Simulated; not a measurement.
The cost of calculations on TaHO4

TaHO4 has 6 atoms, and is taken here with a charge of −2 and with spin multiplicity 1. A run at the CCSD(T)/def2-SVPD level (135 basis functions) finished in 36 s, on 4 threads of an Arm Neoverse V1, building on an earlier run.

Neighbour distances: Ta–O 1.84 to 2.07 Å, Ta–H 2.51 Å, O–H 0.96 Å. Single points, computed with an electronic-structure code. Settings: no search from other starts; core potential; started from an earlier run. Hardware for each run: 4 threads of an Arm Neoverse V1.

Method     Basis                       Energy (hartree)  Correlation energy (hartree)  HOMO–LUMO gap (eV)  Wall time  Notes
BLYP-D4    def2-TZVPD (212 functions)  −358.82964        –                             1.87                2.9 s
PBE-D4     def2-TZVPD (212 functions)  −358.58945        –                             1.93                2.1 s
r²SCAN-D4  def2-TZVPD (212 functions)  −358.73648        –                             2.63                5.0 s      also forces
B3LYP-D4   def2-TZVPD (212 functions)  −358.87745        –                             3.38                3.5 s
HSE06-D4   def2-TZVPD (212 functions)  −358.49179        –                             3.10                3.1 s
PBE0-D4    def2-TZVPD (212 functions)  −358.50617        –                             3.77                3.0 s
B2PLYP     def2-TZVPD (212 functions)  −358.54883        –                             –                   6.0 s      4 frozen orbitals
MP2        def2-TZVPD (212 functions)  −358.04982        −1.38855                      –                   2.9 s      4 frozen orbitals
RPA@PBE    def2-TZVPD (212 functions)  −358.54862        −1.98190                      –                   7.0 s      4 frozen orbitals
CCSD(T)    def2-SVPD (135 functions)   −357.46544        −1.17599                      –                   36 s       4 frozen orbitals

No ratio to PBE-D4/def2-TZVPD is drawn for the higher levels, because of different settings or a start from an earlier run. The highest filled level lies above zero in at least one run, where the extra charge is then held only by the finite basis.

The CCSD(T)/def2-SVPD run was launched with:
    dft run in.yaml --threads 4 --pin off --events-out ev --progress --plain --max-ram 3916MiB

Each time is the wall time of a single run on a host shared with other jobs, which makes it rough. The program was a development build of December 2026, and later builds may differ in speed. The results hold for the settings shown, and need not be converged.
